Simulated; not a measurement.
# What r²SCAN and CCSD(T) cost for CH3AuSSi

CH3AuSSi (SMILES [Au][SiH]1CS1) has 7 atoms, and is taken here as neutral and with spin multiplicity 1. A run at the CCSD(T)/def2-TZVP level (163 basis functions) needed 77 s, on 2 threads of an Arm Neoverse V1. Every run below took under five minutes.

Neighbour distances include: Au–Si 2.29 Å, Si–S 2.11 Å, C–S 1.87 Å, Si–C 1.86 Å. Single point, computed with an electronic-structure code. Settings: def2-TZVP (163 functions); core potential. CCSD(T) (11 frozen orbitals) took 77 s on 2 threads of an Arm Neoverse V1. Result: energy −861.84329 hartree, correlation energy −0.92261 hartree.

Another geometry was used too. Neighbour distances include: Au–Si 2.31 Å, Si–S 2.15 Å, C–S 1.85 Å, Si–C 1.88 Å. Single point, run with an electronic-structure code. Settings: def2-SVP (97 functions); no search from other starts; core potential. r²SCAN-D4 took 2.2 s on 2 threads of an Arm Neoverse V1. Result: energy −863.09272 hartree.

The CCSD(T)/def2-TZVP run was launched with `dft run input.yaml --threads 2 --pin off --max-ram 4350MiB --events-out events.jsonl --progress --plain --runs-dir runs`.

Each time is the wall time of a single run on a shared host, where other jobs can slow it. The program was a development build of December 2026, and later builds may differ in speed. Unless noted, its times include a search for a lower state from other starts. Results belong to these settings; their convergence is not shown here.
